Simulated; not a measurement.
# The cost of calculations on SnSi2H3OBr

SnSi2H3OBr (SMILES O=[Si]=[Sn]([SiH3])[Br]) has 8 atoms, and is taken here as neutral and with spin multiplicity 1. A run at the r²SCAN-D4/def2-SVP level (123 basis functions) finished in 2.8 s, on 2 threads of an Intel Xeon Platinum 8259CL (Cascade Lake). Every run below took under ten seconds.

Neighbour distances: Sn–Br 2.58 Å, Sn–Si 2.63 to 2.67 Å, Si–O 1.50 Å, Si–H 1.47 Å. Single points, run with an electronic-structure code. Each run used 2 threads of an Intel Xeon Platinum 8259CL (Cascade Lake).

| Method | Basis | Energy (hartree) | HOMO–LUMO gap (eV) | Wall time | Notes |
| --- | --- | --- | --- | --- | --- |
| r²SCAN-D4 | def2-SVP (123 functions) | −3443.94317 | 2.42 | 2.8 s | no search from other starts; core potential |
| HF | STO-3G (71 functions) | −9154.76574 | – | 1.3 s |  |

No ratio is drawn from the two times, since the runs differ in settings.

The r²SCAN-D4/def2-SVP run was launched with `dft run input.yaml --threads 2 --pin off --max-ram 4350MiB --events-out events.jsonl --progress --plain --runs-dir runs`.

Times are wall-clock times, each measured once on a shared host, where other jobs can slow it. The times of the program are those of a development build of December 2026. Unless noted, its times include a search for a lower state from other starts. Results belong to these settings; their convergence is not shown here.
